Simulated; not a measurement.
# CH3SiZn at 2 levels of theory: results, times and hardware

CH3SiZn (SMILES [SiH2]=[CH][Zn]) has 6 atoms, and is taken here as neutral and with spin multiplicity 2. A run at the r²SCAN-D4/def2-SVP level (78 basis functions) finished in 2.8 s, on 1 thread of an Intel Xeon 6975P-C (Granite Rapids). Every run below took under ten seconds.

Neighbour distances: Zn–C 2.15 Å, Si–C 1.77 Å, Si–H 1.47 Å, C–H 1.10 Å. Single points, run with an electronic-structure code. Settings: unrestricted. Each one ran with 1 thread of an Intel Xeon 6975P-C (Granite Rapids).
- r²SCAN-D4 (def2-SVP, 78 functions; no search from other starts): 2.8 s; energy −2108.22837 hartree
- HF (STO-3G, 35 functions): 6.3 s; energy −2082.08453 hartree

No ratio is drawn from the two times, since the runs differ in settings. ⟨S²⟩ of the unrestricted determinant reaches 2.43, against 0.75 for a pure spin state.

The r²SCAN-D4/def2-SVP run was launched with `dft run input.yaml --threads 1 --pin off --max-ram 2610MiB --events-out events.jsonl --progress --plain --runs-dir runs`.

Times are wall-clock times, each measured once on a host shared with other jobs, which makes it rough. The times of the program are those of a development build of December 2026. Unless noted, its times include a search for a lower state from other starts. Results belong to these settings; their convergence is not shown here.
